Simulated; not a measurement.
# Cu6Al at 8 levels of theory: results, times and hardware

Cu6Al has 7 atoms, and is taken here with a charge of −1 and with spin multiplicity 1. A run at the RPA@PBE/def2-SVPD level (228 basis functions) took 91 s, on 4 threads of an Intel Xeon Platinum 8259CL (Cascade Lake), building on an earlier run. Every run below took under five minutes.

Neighbour distances: Cu–Cu 2.32 to 2.66 Å, Cu–Al 2.52 to 2.63 Å. Single points, run with an electronic-structure code. Settings: no search from other starts; started from an earlier run. Each one ran with 4 threads of an Intel Xeon Platinum 8259CL (Cascade Lake).

| Method | Basis | Energy (hartree) | Correlation energy (hartree) | HOMO–LUMO gap (eV) | Wall time | Notes |
| --- | --- | --- | --- | --- | --- | --- |
| LDA | def2-TZVPD (331 functions) | −10068.32835 | – | 0.34 | 10 s |  |
| PBE-D4 | def2-TZVPD (331 functions) | −10084.29601 | – | 0.36 | 20 s | also forces |
| r²SCAN-D4 | def2-TZVPD (331 functions) | −10085.74497 | – | 0.45 | 33 s |  |
| PBE0-D4 | def2-TZVPD (331 functions) | −10084.22703 | – | 1.44 | 44 s |  |
| r²SCANh-D4 | def2-TZVPD (331 functions) | −10085.58744 | – | 0.88 | 54 s |  |
| B2PLYP | def2-TZVPD (331 functions) | −10083.87099 | – | – | 57 s | 59 frozen orbitals |
| MP2 | def2-SVPD (228 functions) | −10076.24510 | −2.16055 | – | 31 s | 59 frozen orbitals |
| RPA@PBE | def2-SVPD (228 functions) | −10076.57356 | −2.74674 | – | 91 s | 59 frozen orbitals |

No ratio to PBE-D4/def2-TZVPD is drawn for the higher levels, since the runs differ in settings.

The RPA@PBE/def2-SVPD run was launched with `dft run in.yaml --threads 4 --pin off --events-out ev --progress --plain --max-ram 4787MiB`.

Each time is the wall time of a single run on a host shared with other jobs, which makes it rough. The program was a development build of December 2026, and later builds may differ in speed. The results hold for the settings shown, and need not be converged.
